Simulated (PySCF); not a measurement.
# C6H4F3: results and run times by method

C6H4F3 (SMILES FC1=C(F)CC(=[F+])C=C1) has 13 atoms, and is taken here with a charge of +1 and with spin multiplicity 1. A run at the ωB97X-D3(BJ)/def2-TZVP level (303 basis functions) finished in 25 s in PySCF, on 1 thread of an Arm Neoverse V1. Every run below took under a minute.

Neighbour distances: C–F 1.29 to 1.31 Å, C–C 1.37 to 1.47 Å, C–H 1.09 to 1.11 Å. TDDFT calculation with polarisability, computed with PySCF 2.14.0 (with in-house routines). Settings: def2-SVPD (221 functions); density fitting. CAM-B3LYP (6 singlets) took 38 s on 1 thread of an Arm Neoverse V1. Result: lowest singlet excitation 3.54 eV, HOMO–LUMO gap 6.34 eV.

The geometry is the same as above. Single point, computed with PySCF 2.14.0 (with in-house routines). Settings: def2-TZVP (303 functions); density fitting. ωB97X-D3(BJ) took 25 s on 1 thread of an Arm Neoverse V1. Result: energy −530.57468 hartree, HOMO–LUMO gap 8.24 eV.

Each time is the wall time of a single run on a shared host, where other jobs can slow it. The results hold for the settings shown, and need not be converged.
